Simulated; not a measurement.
WTe2 at 5 levels of theory: results, times and hardware

The system is a crystal of composition WTe2. A run at the HSE06 level (6 atoms, 4×4×4 k mesh) took 81 s, on one NVIDIA H100 GPU and 2 threads of an AMD EPYC 7R13 (Zen 3).

Cell: 6 atoms, space group I4_1/amd, edges of 7.727 Å, angles of 140.2°, 140.2° and 57.5°, 31.22 Å³ per atom. Single points with forces and stress, run with an electronic-structure code. Settings: no spin polarisation.

Method  Basis        k mesh  Gap (eV)  Pressure (GPa)  Largest force (eV/Å)  Wall time  Hardware                                            Notes
PBE     PAW, 420 eV  8×8×8   none      1.2             0.047                 18 s       2 threads, AMD EPYC 7R13 (Zen 3)                    also bands on a path
r²SCAN  PAW, 500 eV  6×6×6   none      0.0             0.004                 23 s       2 threads, Arm Neoverse V1
HSE06   PAW, 420 eV  4×4×4   none      −1.7            0.305                 81 s       1 × NVIDIA H100 + 2 threads, AMD EPYC 7R13 (Zen 3)  also bands on a path
PBE0    PAW, 420 eV  4×4×4   none      −1.8            0.345                 41 s       1 × NVIDIA H100 + 2 threads, AMD EPYC 7R13 (Zen 3)  also fields on a grid

No ratio to PBE is drawn for r²SCAN, HSE06 or PBE0, since the runs differ in hardware and settings.

Starting cell: 6 atoms, space group I4_1/amd, edges of 7.795 Å, angles of 140.4°, 140.4° and 57.2°, 31.78 Å³ per atom. Relaxations of cell and atoms, run with an electronic-structure code. Settings: a 6×6×6 k mesh; no spin polarisation. Each one ran with 2 threads of an AMD EPYC 7R13 (Zen 3).

Method  Basis        Relaxed volume (Å³/atom)  Gap (eV)  Wall time  Notes
LDA     PAW, 420 eV  29.70                     none      27 s
r²SCAN  PAW, 500 eV  31.22                     none      80 s       also fields on a grid

No ratio is drawn from the two times, since the runs differ in settings.

The r²SCAN (relaxation) run was launched with:
    dft run input.yaml --threads 2 --pin off --max-ram 20275MiB --backend cpu --events-out ev --progress --plain --runs-dir out

Each time is the wall time of a single run on a shared host, where other jobs can slow it. Other jobs may have used the GPU too. The times of the program are those of a development build of December 2026. Results belong to these settings; their convergence is not shown here.
